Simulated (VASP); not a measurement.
# Timings for InHO2: PBE and r²SCAN

The system is a crystal of composition InHO2. A run at the r²SCAN level (16 atoms, 3×3×3 k mesh) needed 4.8 min in VASP, with 1 MPI rank on an AMD EPYC 7R43 (Zen 3).

Cell: 16 atoms, space group Pa-3, edges of 5.394 Å, angles of 90°, 9.81 Å³ per atom. Single points with forces and stress, computed with VASP 6.6.1. Settings: plane waves to 520 eV with PAW (H, In_d, O); no spin polarisation.

| Method | k mesh | Gap (eV) | Pressure (GPa) | Largest force (eV/Å) | Wall time | Hardware | Notes |
| --- | --- | --- | --- | --- | --- | --- | --- |
| PBE | 4×4×4 | 1.52 | −0.2 | 0.001 | 96 s | 1 MPI rank, Intel Xeon 6975P-C (Granite Rapids) | also field gradients |
| r²SCAN | 3×3×3 | 2.12 | −6.2 | 0.036 | 4.8 min | 1 MPI rank, AMD EPYC 7R43 (Zen 3) |  |

No ratio is drawn from the two times, since the runs differ in hardware and settings. The time of r²SCAN includes a first step with PBE, which took 71 s.

Each step of the r²SCAN run was launched with `mpirun -np 1 vasp_std > vasp.out`.

Each time is the wall time of a single run on a host shared with other jobs, which makes it rough. Gaps are read on the k mesh, which can miss the band edges. Results belong to these settings; their convergence is not shown here.
